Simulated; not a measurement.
# The cost of calculations on Zn2F3

Zn2F3 has 5 atoms, and is taken here with a charge of −1 and with spin multiplicity 3, which need not be its ground state. A run at the PBE0-D4/def2-TZVPD level (222 basis functions) took 22 s, on 4 threads of an Arm Neoverse V1.

Neighbour distances: Zn–Zn 2.93 Å, Zn–F 1.75 to 1.97 Å. Single points, computed with an electronic-structure code. Settings: def2-TZVPD (222 functions); unrestricted; no search from other starts. Each run used 4 threads of an Arm Neoverse V1.

| Method | Energy (hartree) | Wall time | Notes |
| --- | --- | --- | --- |
| PBE-D4 | −3857.75407 | 8.0 s | started from an earlier run |
| r²SCAN-D4 | −3858.42365 | 31 s | started from an earlier run |
| PBE0-D4 | −3857.78278 | 22 s |  |

No ratio to PBE-D4 is drawn for r²SCAN-D4 or PBE0-D4, because of different settings or a start from an earlier run. The highest filled level lies above zero in at least one run, where the extra charge is then held only by the finite basis.

The PBE0-D4 run was launched with `dft run in.yaml --threads 4 --pin off --events-out ev --progress --plain --max-ram 4787MiB`.

Times are wall-clock times, each measured once on a shared host, where other jobs can slow it. The times of the program are those of a development build of December 2026. Results belong to these settings; their convergence is not shown here.
